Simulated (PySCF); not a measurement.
# What ωB97X-D and PBE0 cost for C7H13N3

C7H13N3 (SMILES CN=CC(CC#N)CCN) has 23 atoms, and is taken here as neutral and with spin multiplicity 1. A run at the PBE0/def2-SVP level (205 basis functions) finished in 18 s in PySCF, on 1 thread of an Arm Neoverse V1.

Neighbour distances: C–N 1.14 to 1.45 Å, C–C 1.44 to 1.54 Å, N–H 1.01 Å, C–H 1.09 to 1.10 Å. NMR calculation, run with PySCF 2.14.0 (with in-house routines). Settings: 6-31G* (166 functions); density fitting. ωB97X-D took 36 s on 1 thread of an Arm Neoverse V1. Result: mean C shielding 133.2 ppm, mean H shielding 29.78 ppm, HOMO–LUMO gap 10.22 eV.

The geometry is the same as above. Single point, run with PySCF 2.14.0 (with in-house routines). Settings: def2-SVP (205 functions); density fitting. PBE0 took 18 s on 1 thread of an Arm Neoverse V1. Result: energy −437.93449 hartree, HOMO–LUMO gap 6.43 eV, dipole 2.26 D.

Each time is the wall time of a single run on a shared host, where other jobs can slow it. The results hold for the settings shown, and need not be converged.
